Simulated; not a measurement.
# The cost of calculations on CH2GaNO

CH2GaNO has 6 atoms, and is taken here with a charge of +1 and with spin multiplicity 2. A run at the CCSD(T)/def2-TZVPP level (169 basis functions) took 2.8 min, on 4 threads of an Arm Neoverse V1.

Neighbour distances: Ga–N 1.83 Å, C–O 1.17 Å, C–N 1.19 Å, Ga–H 1.55 Å. Single points, computed with an electronic-structure code. Settings: unrestricted. Each one ran with 4 threads of an Arm Neoverse V1.

| Method | Basis | Energy (hartree) | Correlation energy (hartree) | Wall time | Notes |
| --- | --- | --- | --- | --- | --- |
| PBE-D4 | def2-TZVPP (169 functions) | −2093.39034 | – | 3.7 s |  |
| r²SCAN-D4 | def2-TZVPP (169 functions) | −2093.76470 | – | 8.5 s |  |
| B3LYP-D4 | def2-TZVPP (169 functions) | −2093.91249 | – | 4.4 s |  |
| PBE0-D4 | def2-TZVPP (169 functions) | −2093.41230 | – | 5.5 s |  |
| ωB97M-V | def2-TZVPP (169 functions) | −2093.69042 | – | 27 s |  |
| B2PLYP | def2-TZVPP (169 functions) | −2093.36403 | – | 12 s | 12 frozen orbitals |
| MP2 | def2-QZVPP (320 functions) | −2092.40531 | −1.00556 | 57 s | 12 frozen orbitals |
| CCSD(T) | def2-TZVPP (169 functions) | −2092.13716 | −0.78589 | 2.8 min | 12 frozen orbitals |

No ratio to PBE-D4/def2-TZVPP is drawn for the higher levels, because of different settings or searches for a lower state. ⟨S²⟩ of the unrestricted determinant reaches 0.91, against 0.75 for a pure spin state.

The CCSD(T)/def2-TZVPP run was launched with `dft run in.yaml --threads 4 --pin off --events-out ev --progress --plain --max-ram 10444MiB`.

Times are wall-clock times, each measured once on a shared host, where other jobs can slow it. The times of the program are those of a development build of December 2026. Unless noted, its times include a search for a lower state from other starts. Results belong to these settings; their convergence is not shown here.
